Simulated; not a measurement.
# Si9H13 at 10 levels of theory: results, times and hardware

Si9H13 has 22 atoms, and is taken here as neutral and with spin multiplicity 2. A run at the CCSD(T)/def2-TZVP level (366 basis functions) finished in 43 s, on one NVIDIA H100 GPU and 4 threads of an AMD EPYC 7R13 (Zen 3).

Neighbour distances: Si–Si 2.34 to 2.37 Å, Si–H 1.50 Å. Single points, computed with an electronic-structure code. Settings: unrestricted. Each run used one NVIDIA H100 GPU and 4 threads of an AMD EPYC 7R13 (Zen 3).

| Method | Basis | Energy (hartree) | Dipole (D) | Wall time | Notes |
| --- | --- | --- | --- | --- | --- |
| LDA | def2-TZVPP | −2602.88227 | 0.05 | 3.0 s | also forces |
| PBE-D4 | def2-TZVPP | −2612.06219 | 0.09 | 3.1 s | also forces |
| B97M-V | def2-TZVPP | −2612.72264 | 0.34 | 5.8 s | also forces |
| r²SCAN-D4 | def2-TZVPP | −2613.14986 | 0.12 | 4.4 s | also forces |
| B3LYP-D4 | def2-TZVPP | −2613.60421 | 0.19 | 4.3 s | also forces |
| PBE0-D4 | def2-TZVPP | −2612.32082 | 0.13 | 4.3 s | also forces |
| ωB97M-V | def2-TZVPP | −2613.13898 | 0.25 | 7.8 s | also forces |
| PBE-QIDH | def2-TZVPP | −2611.50094 | – | 4.6 s |  |
| MP2 | def2-TZVPP | −2609.12781 | – | 3.0 s |  |
| CCSD(T) | def2-TZVP (366 functions) | −2609.28062 | – | 43 s |  |

No ratio to PBE-D4/def2-TZVPP is drawn for the higher levels, because of different settings or searches for a lower state.

Times are wall-clock times, each measured once on a shared host, where other jobs can slow it. Other jobs may have used the GPU too. The times of the program are those of a development build of December 2026. Unless noted, its times include a search for a lower state from other starts. The results hold for the settings shown, and need not be converged.
